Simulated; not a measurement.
# The cost of calculations on GaSi2H4Cl

GaSi2H4Cl has 8 atoms, and is taken here as neutral and with spin multiplicity 1. A run at the r²SCAN-D4/def2-SVP level (106 basis functions) took 1.1 s, on 2 threads of an Intel Xeon 6975P-C (Granite Rapids). Every run below took under ten seconds.

Neighbour distances include: Ga–Cl 2.43 Å, Ga–Si 2.46 Å, Si–Cl 2.24 Å, Si–Si 2.36 Å. Single points, computed with an electronic-structure code. Hardware for each run: 2 threads of an Intel Xeon 6975P-C (Granite Rapids).
- r²SCAN-D4 (def2-SVP, 106 functions; no search from other starts): 1.1 s; energy −2965.77944 hartree, HOMO–LUMO gap 3.07 eV
- HF (STO-3G, 49 functions): 0.56 s; energy −2928.95738 hartree

No ratio is drawn from the two times, since the runs differ in settings.

The r²SCAN-D4/def2-SVP run was launched with `dft run input.yaml --threads 2 --pin off --max-ram 4350MiB --events-out events.jsonl --progress --plain --runs-dir runs`.

Each time is the wall time of a single run on a shared host, where other jobs can slow it. The program was a development build of December 2026, and later builds may differ in speed. Unless noted, its times include a search for a lower state from other starts. Results belong to these settings; their convergence is not shown here.
